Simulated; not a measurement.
How long does CCSD(T) take for Bi3S3?

Bi3S3 has 6 atoms, and is taken here with a charge of +1 and with spin multiplicity 1. A run at the CCSD(T)/def2-SVP level (132 basis functions) took 56 s, on 4 threads of an Arm Neoverse N1, building on an earlier run. Every run below took under a minute.

Neighbour distances: Bi–Bi 3.01 to 3.09 Å, Bi–S 2.58 to 2.78 Å, S–S 2.05 Å. Single points, run with an electronic-structure code. Settings: no search from other starts; core potential; started from an earlier run. Hardware for each run: 4 threads of an Arm Neoverse N1.

Method        Basis                      Energy (hartree)  Correlation energy (hartree)  HOMO–LUMO gap (eV)  Wall time  Notes
BLYP-D4       def2-TZVP (261 functions)  −1838.44041       –                             1.71                7.5 s
PBE-D4        def2-TZVP (261 functions)  −1838.09147       –                             1.76                9.0 s      also forces
r²SCAN-D4     def2-TZVP (261 functions)  −1838.69855       –                             1.95                20 s
CAM-B3LYP-D4  def2-TZVP (261 functions)  −1838.39803       –                             5.10                20 s
PBE0-D4       def2-TZVP (261 functions)  −1838.07675       –                             3.22                17 s
PBE-QIDH      def2-TZVP (261 functions)  −1837.12097       –                             –                   30 s       27 frozen orbitals
MP2           def2-TZVP (261 functions)  −1835.02105       −1.81151                      –                   23 s       27 frozen orbitals
CCSD(T)       def2-SVP (132 functions)   −1833.56069       −0.79504                      –                   56 s       27 frozen orbitals

No ratio to PBE-D4/def2-TZVP is drawn for the higher levels, since the runs differ in settings.

The CCSD(T)/def2-SVP run was launched with:
    dft run in.yaml --threads 4 --pin off --events-out ev --progress --plain --max-ram 4787MiB

Times are wall-clock times, each measured once on a shared host, where other jobs can slow it. The times of the program are those of a development build of December 2026. Results belong to these settings; their convergence is not shown here.
